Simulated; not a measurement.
# Hf31CO64: results and run times by method

The system is a supercell of composition Hf31CO64 with a charge of −1 per cell. A run at the HSE06 level (96 atoms, 1×1×1 k mesh) needed 87 s, on one NVIDIA H100 GPU and 4 threads of an AMD EPYC 7R13 (Zen 3), building on an earlier run. Every run below took under five minutes.

Cell: 96 atoms, edges of 10.589, 11.438 and 10.203 Å, angles of 90°, 90° and 62.4°, 11.41 Å³ per atom. Single points with forces, computed with an electronic-structure code. Settings: spin-polarised; total moment held. Each one ran with one NVIDIA H100 GPU and 4 threads of an AMD EPYC 7R13 (Zen 3).
- PBE (plane waves to 420 eV with PAW (an earlier set); 2×2×2 shifted mesh; started from an earlier run; also populations, field gradients and analysis of states): 47 s; gap 1.39 eV, largest force 0.048 eV/Å, net moment 1.00 μB
- r²SCAN (plane waves to 500 eV with PAW (an earlier set); 1×1×1 mesh): 6.3 s; gap 2.08 eV, largest force 0.211 eV/Å, net moment 1.00 μB
- HSE06 (plane waves to 420 eV with PAW (an earlier set); 1×1×1 mesh; started from an earlier run; also populations, field gradients and analysis of states): 87 s; gap 3.03 eV, largest force 0.460 eV/Å, net moment 1.00 μB

No ratio to PBE is drawn for r²SCAN or HSE06, since the runs differ in settings.

Each time is the wall time of a single run on a host shared with other jobs, which makes it rough. Other jobs may have used the GPU too. The program was a development build of December 2026, and later builds may differ in speed. With spin, its times can include a search for a lower state. Gaps lie between the cell's highest filled and lowest empty level on the k mesh. The results hold for the settings shown, and need not be converged.
